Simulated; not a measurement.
# What PBE and r²SCAN cost for NbCo2Zn

The system is a crystal of composition NbCo2Zn. A relaxation of cell and atoms at the r²SCAN level (4 atoms, 14×14×14 k mesh) needed 6.8 min, on 1 thread of an Arm Neoverse N1. Every run below took under ten minutes.

Starting cell: 4 atoms, space group Fm-3m, edges of 4.174 Å, angles of 60°, 12.85 Å³ per atom. Relaxations of cell and atoms, computed with an electronic-structure code. Further output: populations. Settings: a 14×14×14 k mesh; spin-polarised. Each run used 1 thread of an Arm Neoverse N1.
- PBE (plane waves to 420 eV with PAW): 2.8 min; relaxed volume 12.99 Å³/atom, no gap, net moment 1.02 μB
- r²SCAN (plane waves to 500 eV with PAW): 6.8 min; relaxed volume 12.74 Å³/atom, no gap, net moment 1.07 μB

No cost ratio is given, since the runs differ in settings.

The r²SCAN run was launched with `dft run input.yaml --threads 1 --pin off --max-ram 2560MiB --backend cpu --events-out ev --progress --plain --runs-dir out`.

Each time is the wall time of a single run on a host shared with other jobs, which makes it rough. The program was a development build of December 2026, and later builds may differ in speed. With spin, its times can include a search for a lower state. Some runs may not have reached the lowest state. The results hold for the settings shown, and need not be converged.
